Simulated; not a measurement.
# The cost of calculations on W24TeSe47

The system is a supercell of composition W24TeSe47 with a charge of −1 per cell. A run at the HSE06 level (72 atoms, 1×1×1 shifted k mesh) finished in 3.4 min, on one NVIDIA H100 GPU and 5 threads of an AMD EPYC 7R13 (Zen 3), building on an earlier run. Every run below took under five minutes.

Cell: 72 atoms, edges of 11.258, 11.258 and 12.826 Å, angles of 90°, 90° and 120°, 19.55 Å³ per atom. Single points with forces, computed with an electronic-structure code. Settings: spin-polarised; total moment held. Hardware for each run: one NVIDIA H100 GPU and 5 threads of an AMD EPYC 7R13 (Zen 3).

| Method | Basis | k mesh | Gap (eV) | Largest force (eV/Å) | Net moment (μB) | Wall time | Notes |
| --- | --- | --- | --- | --- | --- | --- | --- |
| PBE | PAW (an earlier set), 420 eV | 2×2×2 shifted | none | 0.097 | 1.00 | 64 s | started from an earlier run; also populations, field gradients and analysis of states |
| r²SCAN | PAW (an earlier set), 500 eV | 2×2×2 shifted | none | 0.428 | 1.00 | 58 s |  |
| HSE06 | PAW (an earlier set), 420 eV | 1×1×1 shifted | – | 0.586 | – | 3.4 min | started from an earlier run; also populations, field gradients and analysis of states |

No ratio to PBE is drawn for r²SCAN or HSE06, since the runs differ in settings. At one k point in this cell, the results of HSE06 may be off.

Times are wall-clock times, each measured once on a shared host, where other jobs can slow it. Other jobs may have used the GPU too. The times of the program are those of a development build of December 2026. With spin, its times can include a search for a lower state. Results belong to these settings; their convergence is not shown here.
